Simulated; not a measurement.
# What PBE and r²SCAN cost for CaSnN2

The system is a crystal of composition CaSnN2. A run at the r²SCAN level (4 atoms, 8×8×8 k mesh) finished in 2.8 min, on 4 threads of an Arm Neoverse V1.

Cell: 4 atoms, space group R3m, edges of 6.544 Å, angles of 31.4°, 16.85 Å³ per atom. Single points with optical spectra, run with an electronic-structure code. Settings: an 8×8×8 k mesh; no spin polarisation. Hardware for each run: 4 threads of an Arm Neoverse V1.
- LDA (plane waves to 420 eV with PAW; also fields on a grid): 76 s; no gap
- PBE (plane waves to 420 eV with PAW; also fields on a grid): 77 s; no gap
- r²SCAN (plane waves to 500 eV with PAW): 2.8 min; no gap

No ratio to PBE is drawn for r²SCAN, since the runs differ in settings.

The r²SCAN run was launched with `dft run input.yaml --threads 4 --pin off --max-ram 3686MiB --backend cpu --events-out ev --progress --plain --runs-dir out`.

Each time is the wall time of a single run on a shared host, where other jobs can slow it. The times of the program are those of a development build of December 2026. Results belong to these settings; their convergence is not shown here.
